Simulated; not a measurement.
# C7H7NO5W: results and run times by method

C7H7NO5W has 21 atoms, and is taken here as neutral and with spin multiplicity 1. A run at the RPA@PBE/def2-SVP level (249 basis functions) finished in 23 s, on 4 threads of an Arm Neoverse V1, building on an earlier run.

Neighbour distances include: W–N 2.37 Å, W–C 2.00 to 2.06 Å, C–O 1.16 to 1.17 Å, C–N 1.48 Å. Single points, run with an electronic-structure code. Settings: no search from other starts; core potential. Hardware for each run: 4 threads of an Arm Neoverse V1.

| Method | Basis | Energy (hartree) | Correlation energy (hartree) | HOMO–LUMO gap (eV) | Dipole (D) | Wall time | Notes |
| --- | --- | --- | --- | --- | --- | --- | --- |
| PBE-D4 | def2-SVP (249 functions) | −767.84207 | – | 2.64 | – | 6.5 s | started from an earlier run |
| r²SCAN-D4 | def2-TZVP (485 functions) | −769.05344 | – | 2.81 | 6.69 | 28 s | started from an earlier run; also forces |
| HF | def2-SVPD (366 functions) | −763.85961 | – | – | – | 11 s |  |
| PBE0-D4 | def2-SVP (249 functions) | −767.75472 | – | 4.23 | – | 12 s | started from an earlier run |
| MP2 | def2-SVP (249 functions) | −766.25248 | −2.42901 | – | – | 11 s | 13 frozen orbitals; started from an earlier run |
| RPA@PBE | def2-SVP (249 functions) | −767.19550 | −3.53088 | – | – | 23 s | 13 frozen orbitals; started from an earlier run |

No ratio to PBE-D4/def2-SVP is drawn for the higher levels, because of different settings or a start from an earlier run.

The RPA@PBE/def2-SVP run was launched with `dft run in.yaml --threads 4 --pin off --events-out ev --progress --plain --max-ram 6963MiB`.

Times are wall-clock times, each measured once on a shared host, where other jobs can slow it. The times of the program are those of a development build of December 2026. The results hold for the settings shown, and need not be converged.
